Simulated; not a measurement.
# The cost of calculations on C2H6B2FLi

C2H6B2FLi has 12 atoms, and is taken here as neutral and with spin multiplicity 1. A run at the r²SCAN-D4/def2-SVP level (109 basis functions) finished in 1.7 s, on 2 threads of an Intel Xeon at 2.7 GHz.

Neighbour distances include: C–C 1.57 Å, Li–F 1.54 Å, B–C 1.39 to 1.93 Å, B–B 1.54 Å. No bond of normal length joins C2H4B2FLi, H and H, which come within 0.80 Å. Single points, run with an electronic-structure code. Each one ran with 2 threads of an Intel Xeon at 2.7 GHz.

| Method | Basis | Energy (hartree) | Wall time | Notes |
| --- | --- | --- | --- | --- |
| r²SCAN-D4 | def2-SVP (109 functions) | −236.45827 | 1.7 s | no search from other starts |
| HF | STO-3G (36 functions) | −232.22556 | 0.45 s |  |

No cost ratio is given, since the runs differ in settings.

The r²SCAN-D4/def2-SVP run was launched with `dft run input.yaml --threads 2 --pin off --max-ram 4350MiB --events-out events.jsonl --progress --plain --runs-dir runs`.

Each time is the wall time of a single run on a host shared with other jobs, which makes it rough. The program was a development build of December 2026, and later builds may differ in speed. Unless noted, its times include a search for a lower state from other starts. The results hold for the settings shown, and need not be converged.
